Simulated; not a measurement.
# Timings for Ti3Si7: PBE, PBE0 and more

Ti3Si7 has 10 atoms, and is taken here with a charge of −1 and with spin multiplicity 2. A run at the PBE0-D4/def2-SVP level (219 basis functions) finished in 79 s, on 4 threads of an Arm Neoverse V2, building on an earlier run.

Neighbour distances: Ti–Ti 2.44 Å, Ti–Si 2.46 to 2.75 Å, Si–Si 2.32 to 2.71 Å. Single points, computed with an electronic-structure code. Settings: def2-SVP (219 functions); unrestricted; no search from other starts; started from an earlier run. Hardware for each run: 4 threads of an Arm Neoverse V2.

| Method | Energy (hartree) | Wall time | Notes |
| --- | --- | --- | --- |
| PBE-D4 | −4572.35480 | 28 s | also forces |
| r²SCAN-D4 | −4573.70988 | 3.7 min |  |
| PBE0-D4 | −4572.49443 | 79 s |  |

No ratio to PBE-D4 is drawn for r²SCAN-D4 or PBE0-D4, since the runs differ in settings. ⟨S²⟩ of the unrestricted determinant reaches 1.58, against 0.75 for a pure spin state.

The PBE0-D4 run was launched with `dft run in.yaml --threads 4 --pin off --events-out ev --progress --plain --max-ram 6963MiB`.

Each time is the wall time of a single run on a shared host, where other jobs can slow it. The program was a development build of December 2026, and later builds may differ in speed. The results hold for the settings shown, and need not be converged.
